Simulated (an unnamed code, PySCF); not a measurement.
# How long does CCSD(T) take for CH5Si?

CH5Si has 7 atoms, and is taken here with a charge of −1 and with spin multiplicity 1. A run at the CCSD(T)/def2-TZVPP level (143 basis functions) took 7.5 s in the unnamed code, on 1 thread of an Intel Xeon 6975P-C (Granite Rapids).

Neighbour distances: Si–C 1.98 Å, Si–H 1.56 Å, C–H 1.11 Å. Single points, computed with the unnamed code. Settings: def2-TZVPP (143 functions). Each run used 1 thread of an Intel Xeon 6975P-C (Granite Rapids).

| Method | Energy (hartree) | Correlation energy (hartree) | Wall time | Notes |
| --- | --- | --- | --- | --- |
| PBE | −330.39693 | – | 1.1 s |  |
| r²SCAN | −330.55448 | – | 2.0 s |  |
| HF | −329.68978 | – | 0.62 s |  |
| B3LYP | −330.64224 | – | 1.3 s |  |
| PBE0-D4 | −330.43820 | – | 1.3 s |  |
| ωB97M-V | −330.55308 | – | 3.9 s |  |
| MP2 | −330.01784 | −0.32805 | 1.2 s | 6 frozen orbitals |
| CCSD(T) | −330.06973 | −0.37994 | 7.5 s | 6 frozen orbitals |

On like hardware and at like settings, r²SCAN took about 1.9 times as long as PBE, ωB97M-V about 3.7 times and MP2 about 1.1 times. No ratio to PBE is drawn for CCSD(T), since the runs differ in settings. MP2 gives 86 % of the correlation energy of CCSD(T).

Another geometry was used too. Neighbour distances: Si–C 1.88 Å, Si–H 1.50 Å, C–H 1.10 Å. Single points, run with PySCF 2.14.0 (with in-house routines). Settings: ma-def2-TZVP (106 functions). Hardware for each run: 1 thread of an Arm Neoverse V1.

| Method | Energy (hartree) | Correlation energy (hartree) | HOMO–LUMO gap (eV) | Notes |
| --- | --- | --- | --- | --- |
| HF | −329.67426 | – | 4.71 | density fitting |
| B3LYP-D3(BJ) | −330.63419 | – | 1.84 | density fitting |
| MP2 | −329.98638 | −0.31213 | – | 6 frozen orbitals |
| CCSD(T) | −330.03802 | −0.36377 | – | 6 frozen orbitals |

No ratio to HF is drawn for B3LYP-D3(BJ), MP2 or CCSD(T), because of different settings or a very short run. The highest filled level lies above zero in at least one run, where the extra charge is then held only by the finite basis. MP2 gives 86 % of the correlation energy of CCSD(T).

The CCSD(T)/def2-TZVPP run was launched with `dft run run.yaml --threads 1 --pin off --max-ram 3480MiB --events-out events.jsonl --progress --plain --runs-dir runs`.

Times are wall-clock times, each measured once on a host shared with other jobs, which makes it rough. The times of the unnamed code are those of a development build of December 2026. Unless noted, its times include a search for a lower state from other starts. Results belong to these settings; their convergence is not shown here.
